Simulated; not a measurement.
# What HF and r²SCAN cost for ZnSi2ClF2

ZnSi2ClF2 (SMILES F[Si+](F)[Zn][Si]Cl) has 6 atoms, and is taken here with a charge of +1 and with spin multiplicity 1. A run at the r²SCAN-D4/def2-SVP level (113 basis functions) finished in 2.2 s, on 2 threads of an Intel Xeon Platinum 8259CL (Cascade Lake).

Neighbour distances: Zn–Si 2.46 to 2.56 Å, Si–Cl 1.96 Å, Si–F 1.62 to 1.63 Å. Single points, run with an electronic-structure code. Each one ran with 2 threads of an Intel Xeon Platinum 8259CL (Cascade Lake).
- r²SCAN-D4 (def2-SVP, 113 functions; no search from other starts): 2.2 s; energy −3017.15123 hartree, HOMO–LUMO gap 1.95 eV
- HF (STO-3G, 55 functions): 5.1 s; energy −2978.97275 hartree

No ratio is drawn from the two times, since the runs differ in settings.

The r²SCAN-D4/def2-SVP run was launched with `dft run input.yaml --threads 2 --pin off --max-ram 4350MiB --events-out events.jsonl --progress --plain --runs-dir runs`.

Times are wall-clock times, each measured once on a host shared with other jobs, which makes it rough. The program was a development build of December 2026, and later builds may differ in speed. Unless noted, its times include a search for a lower state from other starts. Results belong to these settings; their convergence is not shown here.
